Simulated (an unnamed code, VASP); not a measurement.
# Ga16As4P12 at 3 levels of theory: results, times and hardware

The system is an interface cell of composition Ga16As4P12. A run at the HSE06 level (32 atoms, 4×4×1 k mesh) took 46 s in the unnamed code, on one NVIDIA GB300 GPU and 8 threads of an Arm Neoverse V2.

Cell: 32 atoms, edges of 4.002, 4.002 and 42.688 Å, angles of 90°. Single points with forces, populations and analysis of states, computed with the unnamed code. Settings: a 4×4×1 k mesh; no spin polarisation. Hardware for each run: one NVIDIA GB300 GPU and 8 threads of an Arm Neoverse V2.

| Method | Basis | Gap (eV) | Largest force (eV/Å) | Wall time |
| --- | --- | --- | --- | --- |
| r²SCAN | PAW, 500 eV | 1.15 | 0.027 | 4.4 s |
| HSE06 | PAW, 420 eV | 1.57 | 0.020 | 46 s |

No cost ratio is given, since the runs differ in settings.

Another structure of this composition: 32 atoms, edges of 3.846, 5.438 and 31.266 Å, angles of 90°. Single point with forces and stress, run with VASP 6.6.1. Settings: plane waves to 400 eV with PAW (As, Ga_d, P); a 6×4×1 k mesh; no spin polarisation. PBEsol result: gap 0.88 eV, largest force 0.020 eV/Å.

Times are wall-clock times, each measured once on a shared host, where other jobs can slow it. Other jobs may have used the GPU too. The unnamed code was a development build of December 2026, and later builds may differ in speed. Gaps lie between the cell's highest filled and lowest empty level on the k mesh. The results hold for the settings shown, and need not be converged.
